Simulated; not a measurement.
# What PBE and HSE06 cost for Ti6SiO16

The system is a supercell of composition Ti6SiO16 with a charge of −4 per cell. A run at the HSE06 level (23 atoms, 1×1×1 shifted k mesh) needed 12 s, on 8 threads of an Intel Xeon Platinum 8488C (Sapphire Rapids). Every run below took under a minute.

Cell: 23 atoms, edges of 6.567, 6.567 and 5.927 Å, angles of 90°, 11.11 Å³ per atom. Single points with forces, run with an electronic-structure code. Settings: no spin polarisation. Each one ran with 8 threads of an Intel Xeon Platinum 8488C (Sapphire Rapids).

| Method | Basis | k mesh | Gap (eV) | Largest force (eV/Å) | Wall time |
| --- | --- | --- | --- | --- | --- |
| PBE | PAW (an earlier set), 420 eV | 2×2×2 shifted | 1.36 | 0.069 | 2.5 s |
| r²SCAN | PAW (an earlier set), 500 eV | 1×1×1 shifted | 1.59 | 0.346 | 1.9 s |
| HSE06 | PAW (an earlier set), 420 eV | 1×1×1 shifted | 2.78 | 0.891 | 12 s |

No ratio to PBE is drawn for r²SCAN or HSE06, since the runs differ in settings.

The HSE06 run was launched with `dft run input.yaml --threads 8 --pin off --max-ram 18841MiB --backend cpu --events-out ev --progress --plain --runs-dir out`.

Times are wall-clock times, each measured once on a host shared with other jobs, which makes it rough. The times of the program are those of a development build of December 2026. Gaps lie between the cell's highest filled and lowest empty level on the k mesh. The 1×1×1 mesh is coarse, and a denser one would cost more. Results belong to these settings; their convergence is not shown here.
